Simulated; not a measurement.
What PBE and CCSD(T) cost for AsH5

AsH5 (SMILES [AsH3].[H][H]) has 6 atoms, and is taken here as neutral and with spin multiplicity 1. A run at the CCSD(T)/def2-TZVPPD level (139 basis functions) took 11 s, on 2 threads of an Arm Neoverse V1.

Neighbour distances: As–H 1.52 Å, H–H 0.75 Å. No bond of normal length joins H2 and AsH3, which come within 3.31 Å. Single points, run with an electronic-structure code. Each run used 2 threads of an Arm Neoverse V1.

Method     Basis                        Energy (hartree)  Correlation energy (hartree)  HOMO–LUMO gap (eV)  Wall time  Notes
PBE-D4     def2-TZVPPD (139 functions)  −2238.48631       –                             –                   1.4 s
revPBE-D4  def2-TZVPPD (139 functions)  −2238.66840       –                             –                   1.0 s
B97M-V     def2-TZVPPD (139 functions)  −2238.42377       –                             –                   4.5 s
r²SCAN-D4  def2-TZVPPD (139 functions)  −2238.82230       –                             –                   2.0 s
HF         STO-3G (23 functions)        −2212.12420       –                             –                   0.10 s
B3LYP-D4   def2-TZVPPD (139 functions)  −2238.89443       –                             –                   1.5 s
PBE0-D4    def2-TZVPPD (139 functions)  −2238.55646       –                             8.03                1.1 s
ωB97M-V    def2-TZVPPD (139 functions)  −2238.68365       –                             –                   4.3 s
B2PLYP     def2-TZVPPD (139 functions)  −2238.45520       –                             –                   2.1 s      9 frozen orbitals
MP2        def2-QZVPPD (260 functions)  −2237.71483       −0.60479                      –                   6.0 s      9 frozen orbitals
CCSD(T)    def2-TZVPPD (139 functions)  −2237.42128       −0.35701                      –                   11 s       9 frozen orbitals

With matching settings and hardware, ωB97M-V/def2-TZVPPD took about 2.9 times as long as PBE-D4/def2-TZVPPD, B2PLYP/def2-TZVPPD about 1.4 times and CCSD(T)/def2-TZVPPD about 7.6 times. No ratio to PBE-D4/def2-TZVPPD is drawn for MP2/def2-QZVPPD, since the runs differ in settings.

The CCSD(T)/def2-TZVPPD run was launched with:
    dft run in.yaml --threads 2 --pin off --events-out ev --progress --plain --max-ram 5222MiB

Times are wall-clock times, each measured once on a shared host, where other jobs can slow it. The times of the program are those of a development build of December 2026. Unless noted, its times include a search for a lower state from other starts. Results belong to these settings; their convergence is not shown here.
